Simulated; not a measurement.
What PBE and r²SCAN cost for SiP2

The system is a periodic cell of composition SiP2. A relaxation of cell and atoms at the r²SCAN level (24 atoms, 4×2×8 k mesh) needed 4.0 min, on 8 threads of an Intel Xeon Platinum 8259CL (Cascade Lake). Every run below took under five minutes.

Starting cell: 24 atoms, space group Pbam, edges of 10.195, 14.984 and 3.441 Å, angles of 90°, 21.90 Å³ per atom. Relaxations of cell and atoms, run with an electronic-structure code. Settings: a 4×2×8 k mesh; no spin polarisation.

Method  Basis                         Relaxed volume (Å³/atom)  Gap (eV)  Wall time  Hardware                                              Notes
PBE     PAW (an earlier set), 420 eV  23.64                     1.44      2.2 min    8 threads, Intel Xeon 6975P-C (Granite Rapids)
PBEsol  PAW (an earlier set), 420 eV  19.55                     0.79      1.8 min    8 threads, Intel Xeon 6975P-C (Granite Rapids)
r²SCAN  PAW (an earlier set), 500 eV  21.99                     1.59      4.0 min    8 threads, Intel Xeon Platinum 8259CL (Cascade Lake)  also fields on a grid

No ratio to PBE is drawn for r²SCAN, since the runs differ in hardware and settings.

The r²SCAN run was launched with:
    dft run input.yaml --threads 8 --pin off --max-ram 22528MiB --backend cpu --events-out ev --progress --plain --runs-dir out

Times are wall-clock times, each measured once on a shared host, where other jobs can slow it. The program was a development build of December 2026, and later builds may differ in speed. Gaps are read on the k mesh, which can miss the band edges. The results hold for the settings shown, and need not be converged.
